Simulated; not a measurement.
# Timings for C7H5PS: r²SCAN, CCSD(T) and more

C7H5PS (SMILES C#Cc1cccpc1S) has 14 atoms, and is taken here as neutral and with spin multiplicity 1. A run at the CCSD(T)/def2-SVP level (159 basis functions) took 1.9 min, on 2 threads of an Arm Neoverse V1. Every run below took under five minutes.

Neighbour distances include: C–S 1.77 Å, C–P 1.74 to 1.77 Å, C–C 1.21 to 1.43 Å, S–H 1.36 Å. Single points, run with an electronic-structure code. Each run used 2 threads of an Arm Neoverse V1.

| Method | Basis | Energy (hartree) | Correlation energy (hartree) | Wall time | Notes |
| --- | --- | --- | --- | --- | --- |
| MP2 | def2-TZVPP (371 functions) | −1007.69302 | −1.40946 | 42 s | 17 frozen orbitals |
| CCSD(T) | def2-SVP (159 functions) | −1006.98742 | −1.25472 | 1.9 min | 17 frozen orbitals |

No ratio is drawn from the two times, since the runs differ in settings.

Another geometry was used too. Neighbour distances include: C–S 1.77 Å, C–P 1.73 to 1.75 Å, C–C 1.20 to 1.42 Å, S–H 1.34 Å. Single point, run with an electronic-structure code. Settings: def2-SVP (159 functions); no search from other starts. r²SCAN-D4 took 5.7 s on 2 threads of an Arm Neoverse V1. Result: energy −1008.58131 hartree, HOMO–LUMO gap 3.23 eV.

The CCSD(T)/def2-SVP run was launched with `dft run input.yaml --threads 2 --pin off --max-ram 5220MiB --events-out events.jsonl --progress --plain --runs-dir runs`.

Each time is the wall time of a single run on a shared host, where other jobs can slow it. The program was a development build of December 2026, and later builds may differ in speed. Unless noted, its times include a search for a lower state from other starts. The results hold for the settings shown, and need not be converged.
